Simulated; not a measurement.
The cost of calculations on BeO

BeO has 2 atoms, and is taken here with a charge of +1 and with spin multiplicity 4, which need not be its ground state. A run at the CCSD(T)/def2-QZVPP level (93 basis functions) finished in 1.7 s, on 4 threads of an Arm Neoverse V2. Every run below took under ten seconds.

Neighbour distances: Be–O 1.47 Å. Single points, run with an electronic-structure code. Settings: def2-QZVPP (93 functions); unrestricted.

Method   Energy (hartree)  Correlation energy (hartree)  Wall time  Hardware                    Notes
BLYP     −89.42946         –                             1.1 s      1 thread, Arm Neoverse V2
PBE      −89.32492         –                             1.1 s      1 thread, Arm Neoverse V2
B97M-V   −89.44200         –                             3.2 s      1 thread, Arm Neoverse V2
r²SCAN   −89.39946         –                             2.0 s      1 thread, Arm Neoverse V2
HF       −89.10228         –                             1.1 s      1 thread, Arm Neoverse V2
B3LYP    −89.44880         –                             1.2 s      1 thread, Arm Neoverse V2
PBE0     −89.34125         –                             0.97 s     1 thread, Arm Neoverse V2
ωB97M-V  −89.41648         –                             3.9 s      1 thread, Arm Neoverse V2
B2PLYP   −89.38766         –                             1.8 s      1 thread, Arm Neoverse V2   2 frozen orbitals
CCSD(T)  −89.28061         −0.17833                      1.7 s      4 threads, Arm Neoverse V2  2 frozen orbitals

No ratio to PBE is drawn for the higher levels, because of different hardware or searches for a lower state.

The CCSD(T) run was launched with:
    dft run in.yaml --threads 4 --pin off --events-out ev --progress --plain --max-ram 9574MiB

Times are wall-clock times, each measured once on a host shared with other jobs, which makes it rough. The times of the program are those of a development build of December 2026. Unless noted, its times include a search for a lower state from other starts. The results hold for the settings shown, and need not be converged.
